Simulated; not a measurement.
How long does CCSD(T) take for C4H3BrN2O?

C4H3BrN2O (SMILES O=Cn1cc(Br)cn1) has 11 atoms, and is taken here as neutral and with spin multiplicity 1. A run at the CCSD(T)/def2-SVP level (145 basis functions) needed 89 s, on 2 threads of an Arm Neoverse V2.

Neighbour distances include: C–Br 1.88 Å, C–O 1.20 Å, N–N 1.36 Å, C–N 1.32 to 1.41 Å. Single points, computed with an electronic-structure code. Hardware for each run: 2 threads of an Arm Neoverse V2.

Method   Basis                       Energy (hartree)  Correlation energy (hartree)  Wall time  Notes
MP2      def2-TZVPP (307 functions)  −2911.01226       −1.52479                      20 s       16 frozen orbitals
CCSD(T)  def2-SVP (145 functions)    −2910.10442       −1.31927                      89 s       16 frozen orbitals

No cost ratio is given, since the runs differ in settings.

Another geometry was used too. Neighbour distances include: C–Br 1.87 Å, C–O 1.19 Å, N–N 1.35 Å, C–N 1.30 to 1.39 Å. Single point, computed with an electronic-structure code. Settings: def2-SVP (145 functions); no search from other starts. r²SCAN-D4 took 3.9 s on 2 threads of an Arm Neoverse V2. Result: energy −2912.32920 hartree, HOMO–LUMO gap 4.09 eV.

The CCSD(T)/def2-SVP run was launched with:
    dft run input.yaml --threads 2 --pin off --max-ram 5220MiB --events-out events.jsonl --progress --plain --runs-dir runs

Times are wall-clock times, each measured once on a host shared with other jobs, which makes it rough. The program was a development build of December 2026, and later builds may differ in speed. Unless noted, its times include a search for a lower state from other starts. Results belong to these settings; their convergence is not shown here.
